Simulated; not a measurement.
# The cost of calculations on C2H4SSi

C2H4SSi has 8 atoms, and is taken here with a charge of −1 and with spin multiplicity 2. A run at the HSE06-D3(BJ)/def2-SVPD level (123 basis functions) took 21 s, on 2 threads of an Arm Neoverse V1. Every run below took under a minute.

Neighbour distances include: Si–S 2.13 Å, Si–C 1.79 Å, C–C 1.34 Å, S–H 1.34 Å. Single point, run with an electronic-structure code. Settings: def2-SVPD (123 functions); unrestricted. HSE06-D3(BJ) took 21 s on 2 threads of an Arm Neoverse V1. Result: energy −765.57896 hartree.

Another geometry was used too. Neighbour distances include: Si–S 2.17 Å, Si–C 1.78 to 1.82 Å, C–C 1.27 Å, S–H 1.29 Å. The geometry need not be a minimum. Single point, run with an electronic-structure code. Settings: cc-pVTZ (184 functions); unrestricted. ωB97X-V took 55 s on 2 threads of an Arm Neoverse V1. Result: energy −766.10182 hartree.

The HSE06-D3(BJ)/def2-SVPD run was launched with `dft run in.yaml --threads 2 --pin off --events-out ev --progress --plain --max-ram 4352MiB`.

Each time is the wall time of a single run on a host shared with other jobs, which makes it rough. The times of the program are those of a development build of December 2026. Unless noted, its times include a search for a lower state from other starts. The results hold for the settings shown, and need not be converged.
